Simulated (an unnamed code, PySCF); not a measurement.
What MP2 cost for C3H4F3NO

C3H4F3NO (SMILES CNC(=O)C(F)(F)F) has 12 atoms, and is taken here as neutral and with spin multiplicity 1. A run at the MP2/def2-TZVPP level (304 basis functions) needed 6.9 s in the unnamed code, on 4 threads of an Arm Neoverse V1.

Neighbour distances include: C–F 1.33 to 1.35 Å, C–O 1.21 Å, C–N 1.34 to 1.44 Å, C–C 1.55 Å. NMR calculations, computed with PySCF 2.14.0 (with in-house routines). Settings: pcSseg-2 (344 functions); density fitting. Hardware for each run: 1 thread of an Arm Neoverse V2.

Method   Mean C shielding (ppm)  Mean H shielding (ppm)  HOMO–LUMO gap (eV)  Notes
KT3      81.0                    27.89                   5.39
B97-2    79.8                    27.92                   7.55
PBE0     79.3                    27.81                   7.88                also field gradients
ωB97X-D  78.4                    27.93                   11.61

With matching settings and hardware, ωB97X-D took about as long as KT3. No ratio to KT3 is drawn for PBE0, since the runs differ in settings.

Another geometry was used too. Neighbour distances include: C–F 1.33 to 1.34 Å, C–O 1.21 Å, C–N 1.35 to 1.44 Å, C–C 1.54 Å. Single points, run with the unnamed code. Each run used 4 threads of an Arm Neoverse V1.

Method   Basis                       Energy (hartree)  Correlation energy (hartree)  Wall time  Notes
MP2      def2-TZVPP (304 functions)  −545.47288        −1.66070                      6.9 s      8 frozen orbitals
CCSD(T)  def2-SVP (132 functions)    −544.51552        −1.36203                      32 s       8 frozen orbitals

No cost ratio is given, since the runs differ in settings.

Another geometry was used too. Neighbour distances include: C–F 1.33 to 1.35 Å, C–O 1.20 Å, C–N 1.34 to 1.44 Å, C–C 1.56 Å. Single point, computed with the unnamed code. Settings: def2-SVP (132 functions); no search from other starts. r²SCAN-D4 took 1.7 s on 4 threads of an Arm Neoverse V1. Result: energy −545.58233 hartree.

The MP2/def2-TZVPP run was launched with:
    dft run input.yaml --threads 4 --pin off --max-ram 7830MiB --events-out events.jsonl --progress --plain --runs-dir runs

Each time is the wall time of a single run on a host shared with other jobs, which makes it rough. The unnamed code was a development build of December 2026, and later builds may differ in speed. Unless noted, its times include a search for a lower state from other starts. Results belong to these settings; their convergence is not shown here.
